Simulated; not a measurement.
# CH4B2S: results and run times by method

CH4B2S (SMILES CB1BS1) has 8 atoms, and is taken here as neutral and with spin multiplicity 1. A run at the CCSD(T)/def2-TZVP level (154 basis functions) took 30 s, on 2 threads of an Intel Xeon at 2.5 GHz (Skylake/Cascade Lake). Every run below took under a minute.

Neighbour distances include: B–S 1.78 to 1.79 Å, B–C 1.57 Å, B–B 1.56 Å, C–H 1.09 Å. Single points, run with an electronic-structure code. Each one ran with 2 threads of an Intel Xeon at 2.5 GHz (Skylake/Cascade Lake).
- r²SCAN-D4 (def2-SVP, 80 functions; no search from other starts): 2.4 s; energy −488.13560 hartree, HOMO–LUMO gap 3.59 eV
- HF (STO-3G, 28 functions): 0.49 s; energy −481.66426 hartree

No ratio is drawn from the two times, since the runs differ in settings.

Another geometry was used too. Neighbour distances include: B–S 1.80 to 1.82 Å, B–C 1.54 Å, B–B 1.60 Å, C–H 1.10 Å. Single point, computed with an electronic-structure code. Settings: def2-TZVP (154 functions). CCSD(T) (8 frozen orbitals) took 30 s on 2 threads of an Intel Xeon at 2.5 GHz (Skylake/Cascade Lake). Result: energy −487.74189 hartree, correlation energy −0.59539 hartree.

The CCSD(T)/def2-TZVP run was launched with `dft run input.yaml --threads 2 --pin off --max-ram 4350MiB --events-out events.jsonl --progress --plain --runs-dir runs`.

Times are wall-clock times, each measured once on a shared host, where other jobs can slow it. The times of the program are those of a development build of December 2026. Unless noted, its times include a search for a lower state from other starts. Results belong to these settings; their convergence is not shown here.
